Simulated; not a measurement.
# Timings for CH6BClGe: HF and r²SCAN

CH6BClGe (SMILES [BH2][GeH]([CH3])[Cl]) has 10 atoms, and is taken here as neutral and with spin multiplicity 1. A run at the r²SCAN-D4/def2-SVP level (108 basis functions) finished in 3.9 s, on 1 thread of an Arm Neoverse V1. Every run below took under ten seconds.

Neighbour distances include: Ge–Cl 2.14 Å, Ge–C 1.99 Å, B–Ge 2.02 Å, Ge–H 1.53 Å. Single points, run with an electronic-structure code. Hardware for each run: 1 thread of an Arm Neoverse V1.

| Method | Basis | Energy (hartree) | Wall time | Notes |
| --- | --- | --- | --- | --- |
| r²SCAN-D4 | def2-SVP (108 functions) | −2603.23863 | 3.9 s | no search from other starts |
| HF | STO-3G (43 functions) | −2571.66747 | 0.38 s |  |

No cost ratio is given, since the runs differ in settings.

The r²SCAN-D4/def2-SVP run was launched with `dft run input.yaml --threads 1 --pin off --max-ram 2610MiB --events-out events.jsonl --progress --plain --runs-dir runs`.

Times are wall-clock times, each measured once on a host shared with other jobs, which makes it rough. The times of the program are those of a development build of December 2026. Unless noted, its times include a search for a lower state from other starts. The results hold for the settings shown, and need not be converged.
